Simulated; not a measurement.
Timings for W2Co: PBE, RPA@PBE and more

W2Co has 3 atoms, and is taken here with a charge of −1 and with spin multiplicity 3, which need not be its ground state. A run at the RPA@PBE/def2-TZVPD level (134 basis functions) finished in 5.5 s, on 4 threads of an Arm Neoverse V2, building on an earlier run.

Neighbour distances: W–W 2.16 Å, W–Co 2.50 to 2.56 Å. Single points, run with an electronic-structure code. Settings: def2-TZVPD (134 functions); unrestricted; no search from other starts; core potential; started from an earlier run. Hardware for each run: 4 threads of an Arm Neoverse V2.

Method      Energy (hartree)  Correlation energy (hartree)  Wall time  Notes
LDA         −1514.14300       –                             3.6 s
PBE-D4      −1516.74727       –                             4.5 s
B97M-V      −1516.52857       –                             41 s
r²SCAN-D4   −1516.91437       –                             18 s
HF          −1513.98463       –                             4.3 s
LC-ωPBE     −1516.58626       –                             9.0 s
PBE0-D4     −1516.58384       –                             11 s
r²SCANh-D4  −1516.83484       –                             19 s
RPA@PBE     −1515.68394       −2.05726                      5.5 s      5 frozen orbitals

No ratio to PBE-D4 is drawn for the higher levels, because of a start from an earlier run. The highest filled level lies above zero in at least one run, where the extra charge is then held only by the finite basis. ⟨S²⟩ of the unrestricted determinant reaches 6.31, against 2.00 for a pure spin state.

The RPA@PBE run was launched with:
    dft run in.yaml --threads 4 --pin off --events-out ev --progress --plain --max-ram 3916MiB

Each time is the wall time of a single run on a host shared with other jobs, which makes it rough. The program was a development build of December 2026, and later builds may differ in speed. Results belong to these settings; their convergence is not shown here.
